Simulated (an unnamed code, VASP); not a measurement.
# The cost of calculations on Zn2S2

The system is an interface cell of composition Zn2S2. A run at the HSE06 level (4 atoms, 4×4×2 k mesh) finished in the unnamed code, on one NVIDIA GB300 GPU and 8 threads of an Arm Neoverse V2.

Cell: 4 atoms, edges of 3.983, 3.983 and 5.003 Å, angles of 90°. Single points with forces, populations and analysis of states, computed with the unnamed code. Settings: a 4×4×2 k mesh; no spin polarisation. Each one ran with one NVIDIA GB300 GPU and 8 threads of an Arm Neoverse V2.
- r²SCAN (plane waves to 500 eV with PAW): gap 2.38 eV
- HSE06 (plane waves to 420 eV with PAW): gap 3.05 eV

Another structure of this composition: 4 atoms, edges of 3.787, 5.356 and 3.787 Å, angles of 90°. Single points with forces and stress, run with VASP 6.6.1. Settings: no spin polarisation.
- PBEsol (plane waves to 400 eV with PAW (S, Zn); 6×4×6 mesh; also fields on a grid): 26 s with 1 MPI rank on an AMD EPYC (Zen 4); gap 2.09 eV
- r²SCAN (plane waves to 440 eV with PAW (S, Zn); 4×3×4 mesh): 44 s with 1 MPI rank on an Intel Xeon Platinum 8481C (Sapphire Rapids); gap 2.80 eV
- HSE06 (plane waves to 400 eV with PAW (S, Zn); 4×3×4 mesh): 18 min with 1 MPI rank on an Intel Xeon; gap 3.45 eV

No ratio to PBEsol is drawn for r²SCAN or HSE06, since the runs differ in hardware and settings. The times of r²SCAN and HSE06 include a first step with PBE, which took 9.8 s and 11 s.

Each step of the HSE06 (VASP) run was launched with `mpirun -np 1 vasp_std > vasp.out`.

Times are wall-clock times, each measured once on a host shared with other jobs, which makes it rough. The unnamed code was a development build of December 2026. Gaps lie between the cell's highest filled and lowest empty level on the k mesh. Results belong to these settings; their convergence is not shown here.
